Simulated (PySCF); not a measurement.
# Timings for C23H19OS: OPBE, BHandHLYP and more

C23H19OS (SMILES CC1=CC(=Cc2cc(-c3ccccc3)[o+]c3ccccc23)C=C(C)S1) has 44 atoms, and is taken here with a charge of +1 and with spin multiplicity 1. An NMR calculation at the BHandHLYP/pcSseg-1 level (527 basis functions) needed 2.4 min in PySCF, on 2 threads of an Arm Neoverse N1.

Neighbour distances: C–S 1.73 to 1.74 Å, C–O 1.34 to 1.35 Å, C–C 1.35 to 1.49 Å, C–H 1.07 to 1.09 Å. NMR calculations, computed with PySCF 2.14.0 (with in-house routines). Settings: density fitting. Each one ran with 2 threads of an Arm Neoverse N1.

| Method | Basis | Mean C shielding (ppm) | Mean H shielding (ppm) | HOMO–LUMO gap (eV) | Wall time | Notes |
| --- | --- | --- | --- | --- | --- | --- |
| OPBE | 6-31G (267 functions) | 84.4 | 26.61 | 1.72 | 26 s |  |
| revPBE | pcSseg-1 (527 functions) | 56.1 | 25.28 | 1.64 | 63 s | continuum solvent, methanol |
| BHandHLYP | pcSseg-1 (527 functions) | 53.3 | 25.45 | 4.30 | 2.4 min |  |

No ratio to OPBE/6-31G is drawn for BHandHLYP/pcSseg-1, since the runs differ in settings.

Times are wall-clock times, each measured once on a host shared with other jobs, which makes it rough. The results hold for the settings shown, and need not be converged.
